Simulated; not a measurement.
# Timings for C4H4Be: r²SCAN and PBE0

C4H4Be (SMILES [BeH][C]#CC=C) has 9 atoms, and is taken here as neutral and with spin multiplicity 3, which need not be its ground state. A run at the PBE0/def2-TZVPD level (206 basis functions) finished in 22 s, on 1 thread of an Arm Neoverse V1.

Neighbour distances: C–C 1.23 to 1.42 Å, Be–C 1.63 Å, C–H 1.09 to 1.10 Å, Be–H 1.33 Å. Single point, computed with an electronic-structure code. Settings: def2-TZVPD (206 functions); unrestricted. PBE0 took 22 s on 1 thread of an Arm Neoverse V1. Result: energy −169.21120 hartree.

Another geometry was used too. Neighbour distances: C–C 1.22 to 1.41 Å, Be–C 1.66 Å, C–H 1.08 Å, Be–H 1.28 Å. Single point, computed with an electronic-structure code. Settings: def2-SVP (85 functions); unrestricted; no search from other starts. r²SCAN-D4 took 6.0 s on 1 thread of an Arm Neoverse V1. Result: energy −169.13873 hartree.

The PBE0/def2-TZVPD run was launched with `dft run input.yaml --threads 1 --pin off --max-ram 2610MiB --events-out events.jsonl --progress --plain --runs-dir runs`.

Each time is the wall time of a single run on a host shared with other jobs, which makes it rough. The times of the program are those of a development build of December 2026. Unless noted, its times include a search for a lower state from other starts. Results belong to these settings; their convergence is not shown here.
